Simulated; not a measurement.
In2As3 at 6 levels of theory: results, times and hardware

In2As3 has 5 atoms, and is taken here as neutral and with spin multiplicity 4, which need not be its ground state. A run at the MP2/def2-TZVP level (244 basis functions) took 20 s, on 4 threads of an Arm Neoverse V2, building on an earlier run. Every run below took under a minute.

Neighbour distances: In–As 2.89 to 3.06 Å, As–As 2.40 Å. Single points, computed with an electronic-structure code. Settings: def2-TZVP (244 functions); unrestricted; no search from other starts; core potential; started from an earlier run. Each one ran with 4 threads of an Arm Neoverse V2.

Method      Energy (hartree)  Correlation energy (hartree)  Wall time  Notes
PBE-D4      −7087.03240       –                             7.5 s
r²SCAN-D4   −7088.12576       –                             17 s
HF          −7081.12306       –                             16 s
PBE0-D4     −7087.20465       –                             15 s
r²SCAN0-D4  −7088.01318       –                             26 s
MP2         −7082.42240       −1.29934                      20 s       35 frozen orbitals

No ratio to PBE-D4 is drawn for the higher levels, because of a start from an earlier run. ⟨S²⟩ of the unrestricted determinant reaches 3.95, against 3.75 for a pure spin state.

The MP2 run was launched with:
    dft run in.yaml --threads 4 --pin off --events-out ev --progress --plain --max-ram 8704MiB

Times are wall-clock times, each measured once on a shared host, where other jobs can slow it. The times of the program are those of a development build of December 2026. The results hold for the settings shown, and need not be converged.
